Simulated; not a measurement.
# What PBE and CCSD(T) cost for Si2H5O

Si2H5O has 8 atoms, and is taken here with a charge of −1 and with spin multiplicity 1. A run at the CCSD(T)/def2-TZVPPD level (221 basis functions) finished in 61 s, on 2 threads of an Intel Xeon Platinum 8259CL (Cascade Lake). Every run below took under five minutes.

Neighbour distances: Si–Si 2.29 Å, Si–H 1.54 to 1.71 Å, O–H 0.96 to 0.98 Å. No bond of normal length joins H2O and Si2H3, which come within 2.51 Å. Single points, run with an electronic-structure code. Settings: def2-TZVPPD (221 functions). Each run used 2 threads of an Intel Xeon Platinum 8259CL (Cascade Lake).

| Method | Energy (hartree) | Correlation energy (hartree) | HOMO–LUMO gap (eV) | Wall time | Notes |
| --- | --- | --- | --- | --- | --- |
| PBE-D4 | −656.87163 | – | – | 3.5 s |  |
| r²SCAN-D4 | −657.14788 | – | – | 4.9 s |  |
| B3LYP-D4 | −657.30216 | – | – | 4.6 s |  |
| PBE0-D4 | −656.92092 | – | 3.43 | 4.3 s |  |
| ωB97M-V | −657.16326 | – | – | 12 s |  |
| CCSD(T) | −656.21925 | −0.59379 | – | 61 s | 11 frozen orbitals |

On like hardware and at like settings, r²SCAN-D4 took about 1.4 times as long as PBE-D4, ωB97M-V about 3.3 times and CCSD(T) about 17 times.

The CCSD(T) run was launched with `dft run in.yaml --threads 2 --pin off --events-out ev --progress --plain --max-ram 4352MiB`.

Each time is the wall time of a single run on a host shared with other jobs, which makes it rough. The times of the program are those of a development build of December 2026. Unless noted, its times include a search for a lower state from other starts. The results hold for the settings shown, and need not be converged.
